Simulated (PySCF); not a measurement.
# Timings for C4H6N: TPSS and ωB97X

C4H6N has 11 atoms, and is taken here with a charge of −1 and with spin multiplicity 3, which need not be its ground state. A run at the ωB97X-D3(BJ)/ma-def2-TZVP level (211 basis functions) needed 20 s in PySCF, on 1 thread of an Arm Neoverse V2. Every run below took under a minute.

Neighbour distances: C–N 1.17 Å, C–C 1.39 to 1.49 Å, C–H 1.10 Å. Single points, computed with PySCF 2.14.0 (with in-house routines). Settings: unrestricted; density fitting. Each run used 1 thread of an Arm Neoverse V2.
- TPSS-D3(BJ) (6-31+G*, 102 functions): 22 s; energy −210.74256 hartree
- ωB97X-D3(BJ) (ma-def2-TZVP, 211 functions): 20 s; energy −210.87903 hartree

No ratio is drawn from the two times, since the runs differ in settings. The highest filled level lies above zero in at least one run, where the extra charge is then held only by the finite basis.

Times are wall-clock times, each measured once on a shared host, where other jobs can slow it. Results belong to these settings; their convergence is not shown here.
